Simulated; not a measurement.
The cost of calculations on SnSi2Cl

SnSi2Cl (SMILES Cl[Si]=[Si]=[Sn]) has 4 atoms, and is taken here as neutral and with spin multiplicity 2. A run at the r²SCAN-D4/def2-SVP level (80 basis functions) finished in 17 s, on 1 thread of an AMD EPYC (Zen 3). Every run below took under a minute.

Neighbour distances: Sn–Si 2.40 Å, Si–Cl 2.15 Å, Si–Si 2.24 Å. Single points, run with an electronic-structure code. Settings: unrestricted. Hardware for each run: 1 thread of an AMD EPYC (Zen 3).

Method     Basis                    Energy (hartree)  Wall time  Notes
r²SCAN-D4  def2-SVP (80 functions)  −1253.12552       17 s       no search from other starts; core potential
HF         STO-3G (54 functions)    −6989.00236       54 s

No ratio is drawn from the two times, since the runs differ in settings. ⟨S²⟩ of the unrestricted determinant reaches 1.86, against 0.75 for a pure spin state.

The r²SCAN-D4/def2-SVP run was launched with:
    dft run input.yaml --threads 1 --pin off --max-ram 2610MiB --events-out events.jsonl --progress --plain --runs-dir runs

Each time is the wall time of a single run on a shared host, where other jobs can slow it. The times of the program are those of a development build of December 2026. Unless noted, its times include a search for a lower state from other starts. Results belong to these settings; their convergence is not shown here.
